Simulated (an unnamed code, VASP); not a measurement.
# How long does HSE06 take for SrSn23O47?

The system is a supercell of composition SrSn23O47. A run at the HSE06 level (71 atoms, 1×1×1 k mesh) needed 3.8 min in the unnamed code, on 8 threads of an Intel Xeon Platinum 8488C (Sapphire Rapids), building on an earlier run.

Cell: 71 atoms, edges of 9.655, 9.655 and 9.714 Å, angles of 90°, 12.75 Å³ per atom. Single points with forces, computed with the unnamed code. Settings: a 1×1×1 k mesh; no spin polarisation. Each run used 8 threads of an Intel Xeon Platinum 8488C (Sapphire Rapids).

| Method | Basis | Gap (eV) | Largest force (eV/Å) | Wall time | Notes |
| --- | --- | --- | --- | --- | --- |
| PBE | PAW (an earlier set), 420 eV | 0.52 | 0.004 | 4.8 s | started from an earlier run |
| r²SCAN | PAW (an earlier set), 500 eV | 1.08 | 0.441 | 11 s |  |
| HSE06 | PAW (an earlier set), 420 eV | 2.13 | 0.639 | 3.8 min | started from an earlier run; also populations and analysis of states |

No ratio to PBE is drawn for r²SCAN or HSE06, since the runs differ in settings. The gap is 1.61 eV wider with HSE06 than with PBE.

The cell is the same as above. Single point with forces and stress, computed with VASP 6.6.1. Settings: plane waves to 580 eV with PAW (O, Sn_d, Sr_sv); a 1×1×1 k mesh; no spin polarisation. r²SCAN result: gap 1.07 eV, pressure −4.1 GPa, largest force 0.343 eV/Å.

The HSE06 run was launched with `dft run input.yaml --threads 8 --pin off --max-ram 19783MiB --backend cpu --events-out ev --progress --plain --runs-dir out`.

Each time is the wall time of a single run on a host shared with other jobs, which makes it rough. The unnamed code was a development build of December 2026, and later builds may differ in speed. Gaps lie between the cell's highest filled and lowest empty level on the k mesh. Results belong to these settings; their convergence is not shown here.
